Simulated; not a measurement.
# What PBE and r²SCAN cost for TaBiO3

The system is a crystal of composition TaBiO3. A run at the r²SCAN level (10 atoms, 10×10×4 k mesh) took 99 s, on 1 thread of an Arm Neoverse V2. Every run below took under five minutes.

Cell: 10 atoms, space group Cmcm, edges of 6.913, 6.913 and 7.359 Å, angles of 90°, 90° and 154.1°, 15.38 Å³ per atom. Single points with forces and stress, run with an electronic-structure code. Settings: a 10×10×4 k mesh; no spin polarisation. Hardware for each run: 1 thread of an Arm Neoverse V2.

| Method | Basis | Gap (eV) | Pressure (GPa) | Largest force (eV/Å) | Wall time | Notes |
| --- | --- | --- | --- | --- | --- | --- |
| PBE | PAW, 420 eV | none | 0.0 | 0.000 | 4.7 min | also bands on a path, DOS, Bader charges, populations and fields on a grid |
| r²SCAN | PAW, 500 eV | none | −4.1 | 0.360 | 99 s |  |

No ratio is drawn from the two times, since the runs differ in settings.

The r²SCAN run was launched with `dft run input.yaml --threads 1 --pin off --max-ram 2560MiB --backend cpu --events-out ev --progress --plain --runs-dir out`.

Times are wall-clock times, each measured once on a host shared with other jobs, which makes it rough. The times of the program are those of a development build of December 2026. Results belong to these settings; their convergence is not shown here.
